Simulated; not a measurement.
# How long does r²SCAN take for C2HBGe?

C2HBGe (SMILES C1=[C]2[Ge][B]12) has 5 atoms, and is taken here as neutral and with spin multiplicity 1. A run at the r²SCAN-D4/def2-SVP level (79 basis functions) took 6.3 s, on 1 thread of an AMD EPYC (Zen 3). Every run below took under ten seconds.

Neighbour distances include: Ge–C 2.01 Å, B–Ge 2.00 Å, C–C 1.36 Å, B–C 1.46 to 1.77 Å. Single points, computed with an electronic-structure code. Hardware for each run: 1 thread of an AMD EPYC (Zen 3).

| Method | Basis | Energy (hartree) | Wall time | Notes |
| --- | --- | --- | --- | --- |
| r²SCAN-D4 | def2-SVP (79 functions) | −2178.10490 | 6.3 s | no search from other starts |
| HF | STO-3G (34 functions) | −2151.27311 | 1.6 s |  |

No cost ratio is given, since the runs differ in settings. A busy host probably lengthened the run of r²SCAN-D4/def2-SVP.

The r²SCAN-D4/def2-SVP run was launched with `dft run input.yaml --threads 1 --pin off --max-ram 2610MiB --events-out events.jsonl --progress --plain --runs-dir runs`.

Times are wall-clock times, each measured once on a shared host, where other jobs can slow it. The program was a development build of December 2026, and later builds may differ in speed. Unless noted, its times include a search for a lower state from other starts. The results hold for the settings shown, and need not be converged.
